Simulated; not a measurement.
# Timings for C3H10OTi: r²SCAN, PBE0 and more

C3H10OTi has 15 atoms, and is taken here as neutral and with spin multiplicity 3, which need not be its ground state. A run at the PBE0/def2-SVPD level (197 basis functions) took 64 s, on 2 threads of an Arm Neoverse V2.

Neighbour distances: Ti–O 1.75 Å, Ti–C 2.13 to 2.16 Å, O–H 0.96 Å, C–H 1.09 to 1.10 Å. Single points, run with an electronic-structure code. Settings: unrestricted. Each one ran with 2 threads of an Arm Neoverse V2.
- r²SCAN-D4 (def2-SVP, 137 functions; no search from other starts): 9.3 s; energy −1044.55654 hartree
- HF (STO-3G, 48 functions): 3.9 s; energy −1031.59264 hartree

No cost ratio is given, since the runs differ in settings.

Another geometry was used too. Neighbour distances: Ti–O 1.76 Å, Ti–C 2.06 Å, O–H 0.96 Å, C–H 1.10 to 1.11 Å. Single point, computed with an electronic-structure code. Settings: def2-SVPD (197 functions); unrestricted. PBE0 took 64 s on 2 threads of an Arm Neoverse V2. Result: energy −1044.26111 hartree.

The PBE0/def2-SVPD run was launched with `dft run input.yaml --threads 2 --pin off --max-ram 6090MiB --events-out events.jsonl --progress --plain --runs-dir runs`.

Each time is the wall time of a single run on a shared host, where other jobs can slow it. The times of the program are those of a development build of December 2026. Unless noted, its times include a search for a lower state from other starts. Results belong to these settings; their convergence is not shown here.
